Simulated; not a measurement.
# C5H2ClF3 at 2 levels of theory: results, times and hardware

C5H2ClF3 (SMILES FC(F)=C(F)C#CCCl) has 11 atoms, and is taken here as neutral and with spin multiplicity 1. A run at the r²SCAN-D4/def2-SVP level (140 basis functions) needed 2.1 s, on 4 threads of an Arm Neoverse V1. Every run below took under ten seconds.

Neighbour distances: C–Cl 1.81 Å, C–F 1.32 to 1.35 Å, C–C 1.20 to 1.43 Å, C–H 1.09 Å. Single points, computed with an electronic-structure code. Each run used 4 threads of an Arm Neoverse V1.

| Method | Basis | Energy (hartree) | Wall time | Notes |
| --- | --- | --- | --- | --- |
| r²SCAN-D4 | def2-SVP (140 functions) | −950.56451 | 2.1 s | no search from other starts |
| HF | STO-3G (51 functions) | −936.75800 | 0.22 s |  |

No ratio is drawn from the two times, since the runs differ in settings.

The r²SCAN-D4/def2-SVP run was launched with `dft run input.yaml --threads 4 --pin off --max-ram 7830MiB --events-out events.jsonl --progress --plain --runs-dir runs`.

Times are wall-clock times, each measured once on a shared host, where other jobs can slow it. The times of the program are those of a development build of December 2026. Unless noted, its times include a search for a lower state from other starts. Results belong to these settings; their convergence is not shown here.
